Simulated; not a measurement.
How long does r²SCAN take for C3H5NOSi?

C3H5NOSi (SMILES C=C(C#N)O[SiH3]) has 11 atoms, and is taken here as neutral and with spin multiplicity 1. A run at the r²SCAN-D4/def2-SVP level (113 basis functions) took 2.2 s, on 2 threads of an Arm Neoverse V1. Every run below took under ten seconds.

Neighbour distances include: Si–O 1.64 Å, C–O 1.35 Å, C–N 1.15 Å, C–C 1.34 to 1.42 Å. Single points, computed with an electronic-structure code. Each run used 2 threads of an Arm Neoverse V1.

Method     Basis                     Energy (hartree)  Wall time  Notes
r²SCAN-D4  def2-SVP (113 functions)  −536.32147        2.2 s      no search from other starts
HF         STO-3G (39 functions)     −528.25735        0.18 s

No ratio is drawn from the two times, since the runs differ in settings.

The r²SCAN-D4/def2-SVP run was launched with:
    dft run input.yaml --threads 2 --pin off --max-ram 4350MiB --events-out events.jsonl --progress --plain --runs-dir runs

Times are wall-clock times, each measured once on a shared host, where other jobs can slow it. The times of the program are those of a development build of December 2026. Unless noted, its times include a search for a lower state from other starts. Results belong to these settings; their convergence is not shown here.
